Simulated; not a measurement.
# C4H6Cl4GeN2 at 8 levels of theory: results, times and hardware

C4H6Cl4GeN2 has 17 atoms, and is taken here as neutral and with spin multiplicity 1. A run at the RPA@PBE/def2-SVP level (218 basis functions) took 10 s, on 4 threads of an Arm Neoverse V1, building on an earlier run. Every run below took under a minute.

Neighbour distances include: Ge–Cl 2.25 Å, Ge–N 2.13 Å, C–N 1.16 Å, C–C 1.45 Å. Single points, run with an electronic-structure code. Each run used 4 threads of an Arm Neoverse V1.

| Method | Basis | Energy (hartree) | Correlation energy (hartree) | HOMO–LUMO gap (eV) | Wall time | Notes |
| --- | --- | --- | --- | --- | --- | --- |
| PBE-D4 | def2-SVP (218 functions) | −4181.04548 | – | 3.08 | 4.3 s | no search from other starts; started from an earlier run |
| r²SCAN-D4 | def2-TZVP (418 functions) | −4183.34495 | – | 3.55 | 19 s | no search from other starts; started from an earlier run |
| HF | 6-31G (145 functions) | −4176.74953 | – | 11.95 | 3.0 s | no search from other starts |
| B3LYP-D4 | 6-31G (145 functions) | −4183.03740 | – | 4.48 | 5.0 s | no search from other starts |
| PBE0-D4 | def2-SVP (218 functions) | −4181.26358 | – | 5.40 | 7.5 s | no search from other starts; started from an earlier run |
| B2PLYP | 6-31G (145 functions) | −4181.44838 | – | – | 18 s | 35 frozen orbitals; also forces |
| MP2 | def2-SVP (218 functions) | −4177.92495 | −1.61919 | – | 8.5 s | 35 frozen orbitals; no search from other starts; started from an earlier run |
| RPA@PBE | def2-SVP (218 functions) | −4178.69857 | −2.50426 | – | 10 s | 35 frozen orbitals; no search from other starts; started from an earlier run |

At the same numerical settings on the same kind of machine, B3LYP-D4/6-31G took about 1.7 times as long as HF/6-31G. No ratio to HF/6-31G is drawn for the other higher levels, since the runs differ in settings.

The RPA@PBE/def2-SVP run was launched with `dft run in.yaml --threads 4 --pin off --events-out ev --progress --plain --max-ram 6963MiB`.

Times are wall-clock times, each measured once on a shared host, where other jobs can slow it. The program was a development build of December 2026, and later builds may differ in speed. Unless noted, its times include a search for a lower state from other starts. Results belong to these settings; their convergence is not shown here.
